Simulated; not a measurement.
# What HF and r²SCAN cost for C5H5BO2

C5H5BO2 (SMILES O=CC1=CC=C(O)B1) has 13 atoms, and is taken here as neutral and with spin multiplicity 1. A run at the r²SCAN-D4/def2-SVP level (137 basis functions) took 1.8 s, on 2 threads of an Intel Xeon 6975P-C (Granite Rapids). Every run below took under ten seconds.

Neighbour distances include: C–O 1.21 to 1.35 Å, C–C 1.35 to 1.45 Å, B–C 1.56 to 1.60 Å, O–H 0.96 Å. Single points, computed with an electronic-structure code. Each one ran with 2 threads of an Intel Xeon 6975P-C (Granite Rapids).
- r²SCAN-D4 (def2-SVP, 137 functions; no search from other starts): 1.8 s; energy −368.28903 hartree, HOMO–LUMO gap 1.20 eV
- HF (STO-3G, 45 functions): 0.28 s; energy −361.88270 hartree

No ratio is drawn from the two times, since the runs differ in settings.

The r²SCAN-D4/def2-SVP run was launched with `dft run input.yaml --threads 2 --pin off --max-ram 5220MiB --events-out events.jsonl --progress --plain --runs-dir runs`.

Times are wall-clock times, each measured once on a host shared with other jobs, which makes it rough. The times of the program are those of a development build of December 2026. Unless noted, its times include a search for a lower state from other starts. The results hold for the settings shown, and need not be converged.
